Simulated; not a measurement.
# CGaN at 9 levels of theory: results, times and hardware

CGaN has 3 atoms, and is taken here with a charge of +1 and with spin multiplicity 2. A run at the RPA@PBE/cc-pVTZ level (103 basis functions) finished in 12 s, on one NVIDIA H100 GPU and 2 threads of an AMD EPYC 7R13 (Zen 3). Every run below took under a minute.

Neighbour distances: Ga–N 1.95 Å, C–N 1.18 Å. Single points, run with an electronic-structure code. Settings: cc-pVTZ (103 functions); unrestricted.

| Method | Energy (hartree) | Correlation energy (hartree) | Wall time | Hardware | Notes |
| --- | --- | --- | --- | --- | --- |
| BLYP | −2017.47203 | – | 6.0 s | 1 × NVIDIA H100 + 2 threads, AMD EPYC 7R13 (Zen 3) |  |
| PBE | −2017.00340 | – | 11 s | 1 × NVIDIA H100 + 2 threads, AMD EPYC 7R13 (Zen 3) |  |
| r²SCAN | −2017.33088 | – | 10 s | 1 × NVIDIA H100 + 2 threads, AMD EPYC 7R13 (Zen 3) |  |
| HF | −2015.30190 | – | 6.5 s | 1 thread, AMD EPYC 7R13 (Zen 3) |  |
| B3LYP | −2017.44961 | – | 12 s | 1 × NVIDIA H100 + 2 threads, AMD EPYC 7R13 (Zen 3) |  |
| PBE0 | −2017.02883 | – | 10 s | 1 × NVIDIA H100 + 2 threads, AMD EPYC 7R13 (Zen 3) |  |
| ωB97M-V | −2017.26428 | – | 18 s | 1 × NVIDIA H100 + 2 threads, AMD EPYC 7R13 (Zen 3) |  |
| B2PLYP | −2016.92112 | – | 18 s | 1 × NVIDIA H100 + 2 threads, AMD EPYC 7R13 (Zen 3) | 16 frozen orbitals |
| RPA@PBE | −2015.84475 | −0.60326 | 12 s | 1 × NVIDIA H100 + 2 threads, AMD EPYC 7R13 (Zen 3) | 16 frozen orbitals |

No ratio to PBE is drawn for the higher levels, because of searches for a lower state. A busy host probably lengthened the run of PBE.

The RPA@PBE run was launched with `dft run in.yaml --threads 2 --pin off --events-out ev --progress --plain --max-ram 24576MiB --backend cuda --devices 0, --max-vram 18GiB`.

Each time is the wall time of a single run on a shared host, where other jobs can slow it. Other jobs may have used the GPU too. The times of the program are those of a development build of December 2026. Unless noted, its times include a search for a lower state from other starts. The results hold for the settings shown, and need not be converged.
